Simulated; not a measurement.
# C4H3ClF2O: results and run times by method

C4H3ClF2O (SMILES CC(F)=C(F)C(=O)Cl) has 11 atoms, and is taken here as neutral and with spin multiplicity 1. A run at the CCSD(T)/def2-SVP level (131 basis functions) needed 28 s, on 4 threads of an Arm Neoverse V1.

Neighbour distances include: C–Cl 1.80 Å, C–F 1.33 to 1.34 Å, C–O 1.19 Å, C–C 1.35 to 1.49 Å. Single points, run with an electronic-structure code. Each one ran with 4 threads of an Arm Neoverse V1.

| Method | Basis | Energy (hartree) | Correlation energy (hartree) | Wall time | Notes |
| --- | --- | --- | --- | --- | --- |
| MP2 | def2-TZVPP (301 functions) | −888.15316 | −1.54583 | 8.7 s | 12 frozen orbitals |
| CCSD(T) | def2-SVP (131 functions) | −887.22001 | −1.28526 | 28 s | 12 frozen orbitals |

No ratio is drawn from the two times, since the runs differ in settings.

Another geometry was used too. Neighbour distances include: C–Cl 1.76 Å, C–F 1.33 to 1.35 Å, C–O 1.19 Å, C–C 1.35 to 1.48 Å. Single point, run with an electronic-structure code. Settings: def2-SVP (131 functions); no search from other starts. r²SCAN-D4 took 1.9 s on 4 threads of an Arm Neoverse V1. Result: energy −888.61069 hartree.

The CCSD(T)/def2-SVP run was launched with `dft run input.yaml --threads 4 --pin off --max-ram 7830MiB --events-out events.jsonl --progress --plain --runs-dir runs`.

Times are wall-clock times, each measured once on a shared host, where other jobs can slow it. The times of the program are those of a development build of December 2026. Unless noted, its times include a search for a lower state from other starts. The results hold for the settings shown, and need not be converged.
